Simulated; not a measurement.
The cost of calculations on Na2Hf2Cd

The system is a crystal of composition Na2Hf2Cd. A run at the r²SCAN level (10 atoms, 12×12×2 k mesh) needed 1.8 min, on 1 thread of an Arm Neoverse V2. Every run below took under five minutes.

Cell: 10 atoms, space group P6_3/mmc, edges of 3.219, 3.219 and 28.215 Å, angles of 90°, 90° and 120°, 25.32 Å³ per atom. Single points with forces and stress, run with an electronic-structure code. Settings: no spin polarisation. Hardware for each run: 1 thread of an Arm Neoverse V2.

Method  Basis        k mesh   Gap (eV)  Pressure (GPa)  Largest force (eV/Å)  Wall time
PBE     PAW, 420 eV  6×6×1    none      −0.1            0.073                 9.7 s
r²SCAN  PAW, 500 eV  12×12×2  none      −0.7            0.034                 1.8 min

No cost ratio is given, since the runs differ in settings.

The r²SCAN run was launched with:
    dft run input.yaml --threads 1 --pin off --max-ram 2560MiB --backend cpu --events-out ev --progress --plain --runs-dir out

Each time is the wall time of a single run on a host shared with other jobs, which makes it rough. The program was a development build of December 2026, and later builds may differ in speed. The results hold for the settings shown, and need not be converged.
